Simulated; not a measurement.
# Timings for Pb31S33: PBEsol and HSE06

The system is a supercell of composition Pb31S33 with a charge of +2 per cell. A run at the HSE06 level (64 atoms, 1×1×1 shifted k mesh) finished in 33 s, on one NVIDIA GB200 GPU and 8 threads of an Arm Neoverse V2. Every run below took under a minute.

Cell: 64 atoms, edges of 11.800 Å, angles of 90°, 25.67 Å³ per atom. Single point with forces, populations and analysis of states, run with an electronic-structure code. Settings: plane waves to 420 eV with PAW; a 1×1×1 shifted k mesh; no spin polarisation; symmetry off. HSE06 took 33 s on one NVIDIA GB200 GPU and 8 threads of an Arm Neoverse V2. Result: largest force 0.436 eV/Å.

At one k point in this cell, the results of HSE06 may be off.

Starting cell: 64 atoms, edges of 11.800 Å, angles of 90°, 25.67 Å³ per atom. Its atoms' positions may differ from those above. Relaxation of the atoms, run with an electronic-structure code. Further output: populations. Settings: plane waves to 420 eV with PAW; a 1×1×1 shifted k mesh; no spin polarisation; symmetry off. PBEsol took 10 s on one NVIDIA GB200 GPU and 8 threads of an Arm Neoverse V2. Result: gap 0.21 eV.

The HSE06 run was launched with `dft run in.yaml --threads 8 --pin off --max-ram 118750MiB --runs-dir r --events-out ev --progress --plain --backend cuda --devices 0, --max-vram 170GiB`.

Each time is the wall time of a single run on a host shared with other jobs, which makes it rough. Other jobs may have used the GPU too. The program was a development build of December 2026, and later builds may differ in speed. Gaps lie between the cell's highest filled and lowest empty level on the k mesh. The results hold for the settings shown, and need not be converged.
